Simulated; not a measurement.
# The cost of calculations on C2H4MgN

C2H4MgN has 8 atoms, and is taken here with a charge of +1 and with spin multiplicity 1. A run at the CCSD(T)/def2-TZVPP level (181 basis functions) took 74 s, on 2 threads of an Arm Neoverse V1. Every run below took under five minutes.

Neighbour distances include: Mg–N 2.03 Å, C–N 1.15 Å, C–C 1.43 Å, Mg–H 1.66 Å. Single points, run with an electronic-structure code. Settings: def2-TZVPP (181 functions). Hardware for each run: 2 threads of an Arm Neoverse V1.

| Method | Energy (hartree) | Correlation energy (hartree) | HOMO–LUMO gap (eV) | Wall time | Notes |
| --- | --- | --- | --- | --- | --- |
| PBE-D4 | −332.97027 | – | – | 2.2 s |  |
| r²SCAN-D4 | −333.15824 | – | – | 4.0 s |  |
| B3LYP-D4 | −333.29867 | – | – | 2.9 s |  |
| PBE0-D4 | −332.99760 | – | 6.45 | 2.7 s |  |
| ωB97M-V | −333.19810 | – | – | 9.0 s |  |
| CCSD(T) | −332.73050 | −0.75273 | – | 74 s | 4 frozen orbitals |

With matching settings and hardware, r²SCAN-D4 took about 1.8 times as long as PBE-D4, ωB97M-V about 4.2 times and CCSD(T) about 34 times.

The CCSD(T) run was launched with `dft run in.yaml --threads 2 --pin off --events-out ev --progress --plain --max-ram 4352MiB`.

Each time is the wall time of a single run on a shared host, where other jobs can slow it. The program was a development build of December 2026, and later builds may differ in speed. Unless noted, its times include a search for a lower state from other starts. Results belong to these settings; their convergence is not shown here.
